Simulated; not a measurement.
# InGaN2 at 7 levels of theory: results, times and hardware

InGaN2 has 4 atoms, and is taken here as neutral and with spin multiplicity 3, which need not be its ground state. A run at the RPA@PBE/def2-TZVP level (160 basis functions) took 5.5 s, on 2 threads of an Intel Xeon Platinum 8488C (Sapphire Rapids), building on an earlier run. Every run below took under a minute.

Neighbour distances: In–N 2.27 Å, Ga–N 2.00 Å, N–N 1.19 Å. Single points, computed with an electronic-structure code. Settings: def2-TZVP (160 functions); unrestricted; no search from other starts; core potential; started from an earlier run. Each run used 2 threads of an Intel Xeon Platinum 8488C (Sapphire Rapids).

| Method | Energy (hartree) | Correlation energy (hartree) | Wall time | Notes |
| --- | --- | --- | --- | --- |
| PBE-D4 | −2224.13734 | – | 2.4 s |  |
| r²SCAN-D4 | −2224.52815 | – | 5.5 s |  |
| PBE0-D4 | −2224.14622 | – | 4.3 s |  |
| r²SCAN0-D4 | −2224.43492 | – | 8.0 s |  |
| ωB97M-V | −2224.32862 | – | 29 s |  |
| MP2 | −2222.22763 | −0.85209 | 4.3 s | 15 frozen orbitals |
| RPA@PBE | −2222.57331 | −1.27045 | 5.5 s | 15 frozen orbitals |

No ratio to PBE-D4 is drawn for the higher levels, because of a start from an earlier run.

The RPA@PBE run was launched with `dft run in.yaml --threads 2 --pin off --events-out ev --progress --plain --max-ram 4352MiB`.

Times are wall-clock times, each measured once on a shared host, where other jobs can slow it. The program was a development build of December 2026, and later builds may differ in speed. Results belong to these settings; their convergence is not shown here.
